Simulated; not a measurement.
# What PBE and PBE0 cost for C20H12O5

C20H12O5 (SMILES c1coc(-c2ccc(-c3ccc(-c4ccc(-c5ccco5)o4)o3)o2)c1) has 37 atoms, and is taken here as neutral and with spin multiplicity 3, which need not be its ground state. A run at the PBE0-D4/def2-TZVP level (847 basis functions) took 26 s, on one NVIDIA H100 GPU and 2 threads of an AMD EPYC 7R13 (Zen 3). Every run below took under a minute.

Neighbour distances: C–O 1.36 to 1.37 Å, C–C 1.38 to 1.44 Å, C–H 1.09 to 1.10 Å. Single points, computed with an electronic-structure code. Settings: def2-TZVP (847 functions); unrestricted; no search from other starts; density fitting. Hardware for each run: one NVIDIA H100 GPU and 2 threads of an AMD EPYC 7R13 (Zen 3).
- PBE-D4 (started from an earlier run): 12 s; energy −1144.47238 hartree
- PBE0-D4: 26 s; energy −1144.48433 hartree

No ratio is drawn from the two times, since the runs differ in settings. A busy host probably lengthened the run of PBE0-D4.

The PBE0-D4 run was launched with `dft run in.yaml --threads 2 --pin off --events-out ev --progress --plain --max-ram 32768MiB --backend cuda --devices 0, --max-vram 18GiB`.

Each time is the wall time of a single run on a shared host, where other jobs can slow it. Other jobs may have used the GPU too. The program was a development build of December 2026, and later builds may differ in speed. The results hold for the settings shown, and need not be converged.
